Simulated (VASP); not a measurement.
# What PBEsol and HSE06 cost for LiCl

The system is a periodic cell of composition LiCl. A run at the HSE06 level (64 atoms, 1×1×1 k mesh) needed 7.4 min in VASP, on one NVIDIA H100 GPU and 1 MPI rank on an AMD EPYC 7R13 (Zen 3).

Cell: 64 atoms, space group Fm-3m, edges of 10.133 Å, angles of 90°, 16.26 Å³ per atom. Single points, computed with VASP 6.6.1. Settings: plane waves to 520 eV with PAW (Cl, Li_sv); no spin polarisation.

| Method | k mesh | Gap (eV) | Wall time | Hardware | Notes |
| --- | --- | --- | --- | --- | --- |
| PBEsol | 1×1×1 shifted | 6.85 | 52 min | 1 MPI rank, Intel Xeon Platinum 8259CL (Cascade Lake) | symmetry off; also fields on a grid |
| r²SCAN | 1×1×1 | 7.54 | 17 min | 1 MPI rank, Intel Xeon Platinum 8488C (Sapphire Rapids) |  |
| HSE06 | 1×1×1 | 7.97 | 7.4 min | 1 × NVIDIA H100 + 1 MPI rank, AMD EPYC 7R13 (Zen 3) | PRECFOCK = Fast; also fields on a grid |

No ratio to PBEsol is drawn for r²SCAN or HSE06, since the runs differ in hardware and settings. The times of r²SCAN and HSE06 include a first step with PBE, which took 3.9 min and 63 s.

Each step of the HSE06 run was launched with `mpirun -np 1 vasp_gam > vasp.out`.

Each time is the wall time of a single run on a shared host, where other jobs can slow it. Other jobs may have used the GPU too. Gaps are read on the k mesh, which can miss the band edges. The results hold for the settings shown, and need not be converged.
